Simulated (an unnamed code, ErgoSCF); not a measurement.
# SiH3Te at 2 levels of theory: results, times and hardware

SiH3Te (SMILES [SiH3][Te]) has 5 atoms, and is taken here as neutral and with spin multiplicity 4, which need not be its ground state. A run at the BHLYP/3-21G level (50 basis functions) needed 39 s in ErgoSCF, on 1 thread of an Intel Xeon at 2.5 GHz (Skylake/Cascade Lake).

Neighbour distances: Si–Te 2.47 Å, Si–H 1.46 Å. Single point, computed with ErgoSCF 3.8. Settings: 3-21G (50 functions); unrestricted. BHLYP took 39 s on 1 thread of an Intel Xeon at 2.5 GHz (Skylake/Cascade Lake). Result: energy −6874.91363 hartree, dipole 2.48 D.

Another geometry was used too. Neighbour distances: Si–Te 2.48 Å, Si–H 1.48 to 1.49 Å. Single point with forces, run with the unnamed code. Settings: x2c-TZVPPall (144 functions); unrestricted. LDA took 2.3 s on 2 threads of an AMD EPYC 7R13 (Zen 3). Result: energy −7078.10382 hartree, dipole 2.02 D.

The BHLYP/3-21G run was launched with `ergo input.ego`.

Times are wall-clock times, each measured once on a shared host, where other jobs can slow it. The times of the unnamed code are those of a development build of December 2026. Unless noted, its times include a search for a lower state from other starts. Results belong to these settings; their convergence is not shown here.
